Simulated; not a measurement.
# KHgI3: results and run times by method

The system is a crystal of composition KHgI3. A run at the HSE06 level (5 atoms, 2×2×2 k mesh) took 62 s, on 4 threads of an Arm Neoverse N1. Every run below took under five minutes.

Cell: 5 atoms, space group Pm-3m, edges of 5.980 Å, angles of 90°, 42.78 Å³ per atom. Single points with forces and stress, run with an electronic-structure code. Settings: no spin polarisation. Hardware for each run: 4 threads of an Arm Neoverse N1.

| Method | Basis | k mesh | Gap (eV) | Pressure (GPa) | Wall time |
| --- | --- | --- | --- | --- | --- |
| r²SCAN | PAW, 500 eV | 4×4×4 | none | 0.0 | 6.6 s |
| HSE06 | PAW, 420 eV | 2×2×2 | none | 0.0 | 62 s |

No cost ratio is given, since the runs differ in settings.

The HSE06 run was launched with `dft run input.yaml --threads 4 --pin off --max-ram 4608MiB --backend cpu --events-out ev --progress --plain --runs-dir out`.

Each time is the wall time of a single run on a shared host, where other jobs can slow it. The times of the program are those of a development build of December 2026. The 2×2×2 mesh is coarse, and a denser one would cost more. Results belong to these settings; their convergence is not shown here.
